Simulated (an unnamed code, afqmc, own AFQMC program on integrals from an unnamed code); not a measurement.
# AlH2S2 at 9 levels of theory: results, times and hardware

AlH2S2 (SMILES [SH][Al][SH]) has 5 atoms, and is taken here as neutral and with spin multiplicity 2.

Neighbour distances: Al–S 2.20 Å, S–H 1.34 to 1.35 Å. Single points, computed with the unnamed code. Settings: unrestricted.

| Method | Basis | Energy (hartree) | Correlation energy (hartree) | Dipole (D) | Wall time | Hardware | Notes |
| --- | --- | --- | --- | --- | --- | --- | --- |
| PBE-D4 | def2-TZVPP (154 functions) | −1039.62717 | – | 1.13 | 2.1 s | 2 threads, AMD EPYC 7R13 (Zen 3) | also forces |
| r²SCAN-D4 | def2-TZVPP (154 functions) | −1040.02403 | – | 1.24 | 4.2 s | 2 threads, AMD EPYC 7R13 (Zen 3) | also forces |
| B3LYP-D4 | def2-TZVPP (154 functions) | −1040.16610 | – | 1.28 | 2.9 s | 2 threads, AMD EPYC 7R13 (Zen 3) | also forces |
| PBE0-D4 | def2-TZVPP (154 functions) | −1039.71425 | – | – | 2.7 s | 2 threads, AMD EPYC 7R13 (Zen 3) |  |
| ωB97M-V | def2-TZVPP (154 functions) | −1040.03477 | – | 1.41 | 8.0 s | 2 threads, AMD EPYC 7R13 (Zen 3) | also forces |
| B2PLYP | def2-TZVPP (154 functions) | −1039.72861 | – | – | 3.4 s | 2 threads, AMD EPYC 7R13 (Zen 3) | 15 frozen orbitals |
| CCSD(T) | def2-TZVPP (154 functions) | −1038.71519 | −0.47033 | – | 3.5 s | 1 × NVIDIA H100 + 2 threads, AMD EPYC 7R13 (Zen 3) | 15 frozen orbitals |
| CCSD(T) | def2-QZVPP (270 functions) | −1038.77979 | −0.50575 | – | 9.5 s | 1 × NVIDIA H100 + 2 threads, AMD EPYC 7R13 (Zen 3) | 15 frozen orbitals |

No ratio to PBE-D4/def2-TZVPP is drawn for the higher levels, because of different hardware or settings or searches for a lower state.

Another geometry was used too. Neighbour distances: Al–S 2.21 Å, S–H 1.35 Å. Single point, run with afqmc (an in-house AFQMC program). Settings: def2-TZVP (123 functions); unrestricted; 17 correlated electrons; integrals made beforehand; AFQMC/CISD (phaseless, with the CISD trial state; statistical error 0.26 millihartree) on one NVIDIA H100 GPU and 2 threads of an AMD EPYC 7R13 (Zen 3). Result: energy −1038.70378 hartree.

Neighbour distances at the start: Al–S 2.22 to 2.24 Å, S–H 1.38 to 1.42 Å. Geometry optimisation, computed with the unnamed code. Settings: def2-SVP (64 functions); unrestricted. PBE0 took 33 s on one NVIDIA H100 GPU and 1 thread of an AMD EPYC 7R13 (Zen 3). Result: energy −1039.34599 hartree, dipole 1.42 D.

The AFQMC/CISD/def2-TZVP run was launched with `afqmc ham --method phaseless --trial cisd --walkers 1200 --populations 20 --least-time 60 --time-step 0.005 --steps-per-block 50 --equilibration-blocks 28 --max-blocks 4000 --target-error 0.00024 --factor-cut 1e-05 --start spin_pure --seed 8728 --release-times 0.24,0.51,0.99,1.5 --release-step 0.03 --release-every 4 --taylor-order 6`.

Each time is the wall time of a single run on a host shared with other jobs, which makes it rough. Other jobs may have used the GPU too. The unnamed code was a development build of December 2026, and later builds may differ in speed. Unless noted, its times include a search for a lower state from other starts. Results belong to these settings; their convergence is not shown here.
